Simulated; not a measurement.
# Al4Ge: results and run times by method

Al4Ge has 5 atoms, and is taken here as neutral and with spin multiplicity 1. A run at the CCSD(T)/def2-TZVPP level (216 basis functions) needed 57 s, on 4 threads of an Arm Neoverse V2, building on an earlier run.

Neighbour distances: Al–Ge 2.50 Å, Al–Al 2.59 to 2.60 Å. Single points, computed with an electronic-structure code. Settings: no search from other starts; started from an earlier run. Each one ran with 4 threads of an Arm Neoverse V2.

| Method | Basis | Energy (hartree) | Correlation energy (hartree) | HOMO–LUMO gap (eV) | Dipole (D) | Wall time | Notes |
| --- | --- | --- | --- | --- | --- | --- | --- |
| PBE-D4 | def2-TZVP (196 functions) | −3045.87827 | – | 0.80 | 0.02 | 2.5 s | also forces |
| revPBE-D4 | def2-TZVP (196 functions) | −3046.36548 | – | 0.80 | – | 2.3 s |  |
| r²SCAN-D4 | def2-TZVP (196 functions) | −3046.58163 | – | 0.93 | – | 6.0 s |  |
| PBE0-D4 | def2-TZVP (196 functions) | −3045.99477 | – | 2.01 | – | 3.9 s |  |
| ωB97M-V | def2-TZVP (196 functions) | −3046.52007 | – | 5.23 | – | 11 s |  |
| CCSD(T) | def2-TZVPP (216 functions) | −3043.54767 | −0.58665 | – | – | 57 s | 29 frozen orbitals |

No ratio to PBE-D4/def2-TZVP is drawn for the higher levels, since the runs differ in settings.

The CCSD(T)/def2-TZVPP run was launched with `dft run in.yaml --threads 4 --pin off --events-out ev --progress --plain --max-ram 4787MiB`.

Times are wall-clock times, each measured once on a host shared with other jobs, which makes it rough. The times of the program are those of a development build of December 2026. The results hold for the settings shown, and need not be converged.
